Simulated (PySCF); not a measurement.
C9H8O at 2 levels of theory: results, times and hardware

C9H8O (SMILES C=Cc1cccc(=O)cc1) has 18 atoms, and is taken here as neutral and with spin multiplicity 1. A TDDFT calculation at the B3LYP/def2-SVPD level (267 basis functions) needed 2.0 min in PySCF, on 1 thread of an Intel Xeon at 2.5 GHz. Every run below took under five minutes.

Neighbour distances: C–O 1.22 Å, C–C 1.34 to 1.47 Å, C–H 1.09 to 1.10 Å. TDDFT calculation with polarisability, computed with PySCF 2.14.0 (with in-house routines). Settings: def2-SVPD (267 functions); density fitting; continuum solvent, chloroform. B3LYP (6 singlets) took 2.0 min on 1 thread of an Intel Xeon at 2.5 GHz. Result: lowest singlet excitation 3.57 eV, HOMO–LUMO gap 3.86 eV.

The geometry is the same as above. NMR calculation with field gradients and a triplet excitation, run with PySCF 2.14.0 (with in-house routines). Settings: pcSseg-1 (210 functions); density fitting; continuum solvent, chloroform. PBE0 took 1.8 min on 1 thread of an Intel Xeon at 2.5 GHz. Result: mean C shielding 36.3 ppm, mean H shielding 24.34 ppm, HOMO–LUMO gap 4.19 eV.

Each time is the wall time of a single run on a shared host, where other jobs can slow it. Results belong to these settings; their convergence is not shown here.
